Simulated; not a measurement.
Timings for AlSiNH5Cl: LDA, CCSD(T) and more

AlSiNH5Cl (SMILES [SiH3][NH][AlH][Cl]) has 9 atoms, and is taken here as neutral and with spin multiplicity 1. A run at the CCSD(T)/def2-TZVPP level (227 basis functions) needed 2.1 min, on 2 threads of an Arm Neoverse V1. Every run below took under five minutes.

Neighbour distances include: Al–Cl 2.09 Å, Si–N 1.73 Å, Al–N 1.77 Å, Si–H 1.48 to 1.49 Å. Single points, computed with an electronic-structure code. Each run used 2 threads of an Arm Neoverse V1.

Method     Basis                       Energy (hartree)  Correlation energy (hartree)  HOMO–LUMO gap (eV)  Dipole (D)  Wall time  Notes
LDA        def2-TZVPP (227 functions)  −1045.87022       –                             4.98                –           2.2 s
BLYP-D4    def2-TZVPP (227 functions)  −1050.04844       –                             5.09                –           3.9 s
B97M-V     def2-TZVPP (227 functions)  −1049.80538       –                             5.63                –           16 s
r²SCAN-D4  def2-TZVPP (227 functions)  −1049.94795       –                             5.74                1.95        9.0 s      also forces
HSE06-D4   def2-TZVPP (227 functions)  −1049.58545       –                             6.40                –           6.0 s
LC-ωPBE    def2-TZVPP (227 functions)  −1049.72881       –                             11.96               –           4.8 s
PBE0-D4    def2-TZVPP (227 functions)  −1049.60946       –                             7.17                –           5.5 s
PBE-QIDH   def2-TZVPP (227 functions)  −1049.34481       –                             –                   –           9.5 s      16 frozen orbitals
MP2        def2-QZVPP (417 functions)  −1048.59156       −0.65331                      –                   –           30 s       16 frozen orbitals
RPA@PBE    def2-TZVPP (227 functions)  −1048.90277       −1.04994                      –                   –           8.0 s      16 frozen orbitals
CCSD(T)    def2-TZVPP (227 functions)  −1048.58410       −0.67808                      –                   –           2.1 min    16 frozen orbitals

With matching settings and hardware, PBE-QIDH/def2-TZVPP took about 4.4 times as long as LDA/def2-TZVPP, RPA@PBE/def2-TZVPP about 3.7 times and CCSD(T)/def2-TZVPP about 59 times. No ratio to LDA/def2-TZVPP is drawn for r²SCAN-D4/def2-TZVPP or MP2/def2-QZVPP, since the runs differ in settings.

The CCSD(T)/def2-TZVPP run was launched with:
    dft run in.yaml --threads 2 --pin off --events-out ev --progress --plain --max-ram 4352MiB

Each time is the wall time of a single run on a host shared with other jobs, which makes it rough. The program was a development build of December 2026, and later builds may differ in speed. Unless noted, its times include a search for a lower state from other starts. Results belong to these settings; their convergence is not shown here.
